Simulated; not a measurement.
# How long does HSE06 take for Al15SiN16H?

The system is a supercell of composition Al15SiN16H. A run at the HSE06 level (33 atoms, 1×1×1 shifted k mesh) needed 13 s, on one NVIDIA H100 GPU and 4 threads of an AMD EPYC 7R13 (Zen 3). Every run below took under a minute.

Cell: 33 atoms, edges of 6.228, 6.228 and 9.967 Å, angles of 90°, 90° and 120°, 10.14 Å³ per atom. Single points with forces, populations and analysis of states, computed with an electronic-structure code. Settings: a 1×1×1 shifted k mesh; no spin polarisation; symmetry off.
- r²SCAN (plane waves to 500 eV with PAW): 8.4 s on 4 threads of an AMD EPYC 7R13 (Zen 3); gap 5.02 eV, largest force 0.262 eV/Å
- HSE06 (plane waves to 420 eV with PAW): 13 s on one NVIDIA H100 GPU and 4 threads of an AMD EPYC 7R13 (Zen 3); gap 5.68 eV, largest force 0.181 eV/Å

No ratio is drawn from the two times, since the runs differ in hardware and settings.

The HSE06 run was launched with `dft run in.yaml --threads 4 --pin off --max-ram 61750MiB --runs-dir r --events-out ev --progress --plain --backend cuda --devices 0, --max-vram 37GiB`.

Times are wall-clock times, each measured once on a shared host, where other jobs can slow it. Other jobs may have used the GPU too. The program was a development build of December 2026, and later builds may differ in speed. Gaps lie between the cell's highest filled and lowest empty level on the k mesh. The 1×1×1 mesh is coarse, and a denser one would cost more. Results belong to these settings; their convergence is not shown here.
